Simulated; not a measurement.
C5H6FPSi: results and run times by method

C5H6FPSi (SMILES Fc1cccc([SiH3])p1) has 14 atoms, and is taken here as neutral and with spin multiplicity 1. A run at the r²SCAN-D4/def2-SVP level (150 basis functions) needed 7.2 s, on 2 threads of an Intel Xeon at 2.5 GHz (Skylake/Cascade Lake). Every run below took under ten seconds.

Neighbour distances include: C–P 1.74 to 1.75 Å, Si–C 1.90 Å, C–F 1.36 Å, C–C 1.38 to 1.39 Å. Single points, run with an electronic-structure code. Hardware for each run: 2 threads of an Intel Xeon at 2.5 GHz (Skylake/Cascade Lake).

Method     Basis                     Energy (hartree)  HOMO–LUMO gap (eV)  Wall time  Notes
r²SCAN-D4  def2-SVP (150 functions)  −924.18361        3.94                7.2 s      no search from other starts
HF         STO-3G (54 functions)     −911.04711        –                   1.4 s

No cost ratio is given, since the runs differ in settings.

The r²SCAN-D4/def2-SVP run was launched with:
    dft run input.yaml --threads 2 --pin off --max-ram 5220MiB --events-out events.jsonl --progress --plain --runs-dir runs

Times are wall-clock times, each measured once on a host shared with other jobs, which makes it rough. The program was a development build of December 2026, and later builds may differ in speed. Unless noted, its times include a search for a lower state from other starts. The results hold for the settings shown, and need not be converged.
